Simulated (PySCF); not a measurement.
# C8H10NOS at 2 levels of theory: results, times and hardware

C8H10NOS (SMILES CC(O)([S-])Nc1ccccc1) has 21 atoms, and is taken here with a charge of −1 and with spin multiplicity 1. An NMR calculation at the PBE0/pcSseg-1 level (244 basis functions) finished in 50 s in PySCF, on 1 thread of an Arm Neoverse V1. Every run below took under a minute.

Neighbour distances include: C–S 1.82 Å, C–O 1.43 Å, C–N 1.36 to 1.47 Å, C–C 1.39 to 1.53 Å. NMR calculation, run with PySCF 2.14.0 (with in-house routines). Settings: pcSseg-1 (244 functions); density fitting. PBE0 took 50 s on 1 thread of an Arm Neoverse V1. Result: mean C shielding 73.2 ppm, mean H shielding 26.73 ppm, HOMO–LUMO gap 4.01 eV.

The geometry is the same as above. Single point, run with PySCF 2.14.0 (with in-house routines). Settings: ma-def2-SVP (252 functions); density fitting. ωB97X-D3(BJ) took 30 s on 1 thread of an Arm Neoverse V1. Result: energy −838.87979 hartree, HOMO–LUMO gap 7.52 eV.

Each time is the wall time of a single run on a shared host, where other jobs can slow it. Results belong to these settings; their convergence is not shown here.
